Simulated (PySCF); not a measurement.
# Timings for C4H7F3Si: CAM-B3LYP and PBE0

C4H7F3Si (SMILES CC1C[SiH]1C(F)(F)F) has 15 atoms, and is taken here as neutral and with spin multiplicity 1. An NMR calculation at the PBE0/pcSseg-1 level (178 basis functions) took 40 s in PySCF, on 1 thread of an Arm Neoverse N1. Every run below took under five minutes.

Neighbour distances include: Si–C 1.85 to 1.93 Å, C–F 1.34 Å, C–C 1.51 to 1.54 Å, Si–H 1.48 Å. TDDFT calculation with polarisability, computed with PySCF 2.14.0 (with in-house routines). Settings: def2-SVPD (229 functions); density fitting; continuum solvent, benzene. CAM-B3LYP (6 singlets) took 84 s on 1 thread of an Arm Neoverse N1. Result: lowest singlet excitation 6.42 eV, HOMO–LUMO gap 9.38 eV.

The geometry is the same as above. NMR calculation, computed with PySCF 2.14.0 (with in-house routines). Settings: pcSseg-1 (178 functions); density fitting; continuum solvent, cyclohexane. PBE0 took 40 s on 1 thread of an Arm Neoverse N1. Result: mean C shielding 143.8 ppm, mean H shielding 29.75 ppm, HOMO–LUMO gap 7.31 eV.

Times are wall-clock times, each measured once on a shared host, where other jobs can slow it. The results hold for the settings shown, and need not be converged.
